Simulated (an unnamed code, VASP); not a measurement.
# How long does r²SCAN take for CaPtS3?

The system is a crystal of composition CaPtS3. A relaxation of cell and atoms at the r²SCAN+rVV10 level (10 atoms, 4×4×4 k mesh) needed 34 s in the unnamed code, on 4 threads of an Arm Neoverse V2.

Starting cell: 10 atoms, space group R-3, edges of 6.965 Å, angles of 54.6°, 20.86 Å³ per atom. Relaxation of cell and atoms, computed with the unnamed code. Settings: plane waves to 500 eV with PAW; a 4×4×4 k mesh; no spin polarisation. r²SCAN+rVV10 took 34 s on 4 threads of an Arm Neoverse V2. Result: relaxed volume 21.11 Å³/atom, gap 1.37 eV.

The cell is the same as at the start above. Single point with forces, stress and fields on a grid, run with VASP 6.6.1. Settings: plane waves to 500 eV with PAW (Ca_sv, Pt, S); a 4×4×4 k mesh; no spin polarisation; PBEsol. Result: gap 1.12 eV, pressure −0.1 GPa, largest force 0.025 eV/Å.

The r²SCAN+rVV10 run was launched with `dft run input.yaml --threads 4 --pin off --max-ram 4608MiB --backend cpu --events-out ev --progress --plain --runs-dir out`.

Each time is the wall time of a single run on a host shared with other jobs, which makes it rough. The unnamed code was a development build of December 2026, and later builds may differ in speed. Gaps are read on the k mesh, which can miss the band edges. The results hold for the settings shown, and need not be converged.
